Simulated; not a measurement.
NiSi12O24 at 4 levels of theory: results, times and hardware

The system is a supercell of composition NiSi12O24. A run at the HSE06 level (37 atoms, 1×1×1 shifted k mesh) finished in 38 s, on 8 threads of an Arm Neoverse V2.

Cell: 37 atoms, edges of 7.454, 7.454 and 10.042 Å, angles of 70.3°, 70.3° and 71.4°, 13.00 Å³ per atom. Single points with forces, run with an electronic-structure code. Settings: no spin polarisation. Each one ran with 8 threads of an Arm Neoverse V2.

Method  Basis                         k mesh         Gap (eV)  Largest force (eV/Å)  Wall time
LDA     PAW (an earlier set), 420 eV  1×1×1 shifted  2.13      0.556                 2.9 s
PBE     PAW (an earlier set), 420 eV  2×2×2 shifted  2.20      0.064                 8.2 s
r²SCAN  PAW (an earlier set), 500 eV  1×1×1 shifted  2.65      0.364                 5.8 s
HSE06   PAW (an earlier set), 420 eV  1×1×1 shifted  3.93      0.436                 38 s

With matching settings and hardware, HSE06 took about 13 times as long as LDA. No ratio to LDA is drawn for r²SCAN, since the runs differ in settings. The gap is 1.80 eV wider with HSE06 than with LDA.

The HSE06 run was launched with:
    dft run input.yaml --threads 8 --pin off --max-ram 19783MiB --backend cpu --events-out ev --progress --plain --runs-dir out

Each time is the wall time of a single run on a host shared with other jobs, which makes it rough. The program was a development build of December 2026, and later builds may differ in speed. Gaps lie between the cell's highest filled and lowest empty level on the k mesh. The 1×1×1 mesh is coarse, and a denser one would cost more. The results hold for the settings shown, and need not be converged.
